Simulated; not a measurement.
# The cost of calculations on Zr2Pb2O3

The system is a crystal of composition Zr2Pb2O3. A run at the r²SCAN level (7 atoms, 12×12×2 k mesh) finished in 62 s, on 1 thread of an Intel Xeon at 2.5 GHz (Skylake/Cascade Lake). Every run below took under five minutes.

Cell: 7 atoms, space group P-3m1, edges of 3.344, 3.344 and 14.501 Å, angles of 90°, 90° and 120°, 20.07 Å³ per atom. Single points with forces and stress, computed with an electronic-structure code. Settings: no spin polarisation. Hardware for each run: 1 thread of an Intel Xeon at 2.5 GHz (Skylake/Cascade Lake).
- PBE (plane waves to 420 eV with PAW; 6×6×2 mesh): 11 s; no gap, pressure 0.2 GPa, largest force 0.209 eV/Å
- r²SCAN (plane waves to 500 eV with PAW; 12×12×2 mesh): 62 s; no gap, pressure −1.9 GPa, largest force 0.240 eV/Å

No cost ratio is given, since the runs differ in settings.

The r²SCAN run was launched with `dft run input.yaml --threads 1 --pin off --max-ram 2560MiB --backend cpu --events-out ev --progress --plain --runs-dir out`.

Each time is the wall time of a single run on a shared host, where other jobs can slow it. The program was a development build of December 2026, and later builds may differ in speed. Results belong to these settings; their convergence is not shown here.
